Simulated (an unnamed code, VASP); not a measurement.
# The cost of calculations on GaAl31O47

The system is a supercell of composition GaAl31O47. A run at the HSE06 level (79 atoms, 1×1×1 k mesh) needed 6.8 s in the unnamed code, on one NVIDIA H100 GPU and 4 threads of an AMD EPYC 7R13 (Zen 3).

Cell: 79 atoms, edges of 10.361 Å, angles of 55.3°, 8.87 Å³ per atom. Single points with forces, computed with the unnamed code. Settings: no spin polarisation. Hardware for each run: one NVIDIA H100 GPU and 4 threads of an AMD EPYC 7R13 (Zen 3).
- PBE (plane waves to 420 eV with PAW (an earlier set); 1×1×1 shifted mesh): 2.0 s; gap 4.54 eV, largest force 0.054 eV/Å
- r²SCAN (plane waves to 500 eV with PAW (an earlier set); 1×1×1 mesh): 2.2 s; gap 5.25 eV, largest force 0.249 eV/Å
- HSE06 (plane waves to 420 eV with PAW (an earlier set); 1×1×1 mesh): 6.8 s; gap 5.94 eV, largest force 0.362 eV/Å

No ratio to PBE is drawn for r²SCAN or HSE06, since the runs differ in settings.

The cell is the same as above. Single points with forces and stress, computed with VASP 6.6.1. Settings: a 1×1×1 k mesh; no spin polarisation.
- PBE (plane waves to 520 eV with PAW (Al, Ga_d, O)): gap 4.68 eV, pressure 0.5 GPa, largest force 0.067 eV/Å
- r²SCAN (plane waves to 580 eV with PAW (Al, Ga_d, O); also fields on a grid): gap 5.23 eV, pressure −7.4 GPa, largest force 0.178 eV/Å
- HSE06 (plane waves to 520 eV with PAW (Al, Ga_d, O); PRECFOCK = Fast; also fields on a grid): gap 5.94 eV, pressure −7.6 GPa, largest force 0.318 eV/Å

The gap is 1.26 eV wider with HSE06 than with PBE.

Each step of the HSE06 (VASP) run was launched with `mpirun -np 4 vasp_gam > vasp.out`.

Times are wall-clock times, each measured once on a shared host, where other jobs can slow it. Other jobs may have used the GPU too. The times of the unnamed code are those of a development build of December 2026. Gaps lie between the cell's highest filled and lowest empty level on the k mesh. The 1×1×1 mesh is coarse, and a denser one would cost more. Results belong to these settings; their convergence is not shown here.
